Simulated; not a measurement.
# CH4Cl2NV: results and run times by method

CH4Cl2NV (SMILES [CH3][V](=[NH])([Cl])[Cl]) has 9 atoms, and is taken here as neutral and with spin multiplicity 1. A run at the CCSD(T)/def2-TZVPP level (266 basis functions) finished in 7.5 min, on 4 threads of an Arm Neoverse V2. Every run below took under ten minutes.

Neighbour distances include: V–Cl 2.15 Å, V–N 1.59 Å, V–C 1.99 Å, N–H 1.01 Å. Single points, run with an electronic-structure code. Each run used 4 threads of an Arm Neoverse V2.

| Method | Basis | Energy (hartree) | Correlation energy (hartree) | HOMO–LUMO gap (eV) | Dipole (D) | Wall time | Notes |
| --- | --- | --- | --- | --- | --- | --- | --- |
| BLYP-D4 | def2-TZVPP (266 functions) | −1959.89950 | – | 2.91 | – | 3.3 s |  |
| revPBE-D4 | def2-TZVPP (266 functions) | −1959.61097 | – | 2.96 | – | 3.1 s |  |
| B97M-V | def2-TZVPP (266 functions) | −1959.38500 | – | 3.42 | – | 14 s |  |
| r²SCAN-D4 | def2-TZVPP (266 functions) | −1959.73697 | – | 3.29 | 2.22 | 7.5 s | also forces |
| BHLYP-D4 | def2-TZVPP (266 functions) | −1959.70780 | – | 7.82 | – | 5.5 s |  |
| HSE06-D4 | def2-TZVPP (266 functions) | −1959.19381 | – | 4.54 | – | 4.8 s |  |
| PBE0-D4 | def2-TZVPP (266 functions) | −1959.22247 | – | 5.32 | – | 4.4 s |  |
| B2PLYP | def2-TZVPP (266 functions) | −1959.37637 | – | – | – | 12 s | 17 frozen orbitals |
| MP2 | def2-QZVPP (467 functions) | −1958.15222 | −1.53769 | – | – | 37 s | 17 frozen orbitals |
| RPA@PBE | def2-TZVPP (266 functions) | −1958.57324 | −2.11405 | – | – | 7.0 s | 17 frozen orbitals |
| CCSD(T) | def2-TZVPP (266 functions) | −1958.04267 | −1.47513 | – | – | 7.5 min | 17 frozen orbitals |

On like hardware and at like settings, B2PLYP/def2-TZVPP took about 3.6 times as long as BLYP-D4/def2-TZVPP, RPA@PBE/def2-TZVPP about 2.1 times and CCSD(T)/def2-TZVPP about 140 times. No ratio to BLYP-D4/def2-TZVPP is drawn for r²SCAN-D4/def2-TZVPP or MP2/def2-QZVPP, since the runs differ in settings.

The CCSD(T)/def2-TZVPP run was launched with `dft run in.yaml --threads 4 --pin off --events-out ev --progress --plain --max-ram 10444MiB`.

Each time is the wall time of a single run on a host shared with other jobs, which makes it rough. The times of the program are those of a development build of December 2026. Unless noted, its times include a search for a lower state from other starts. The results hold for the settings shown, and need not be converged.
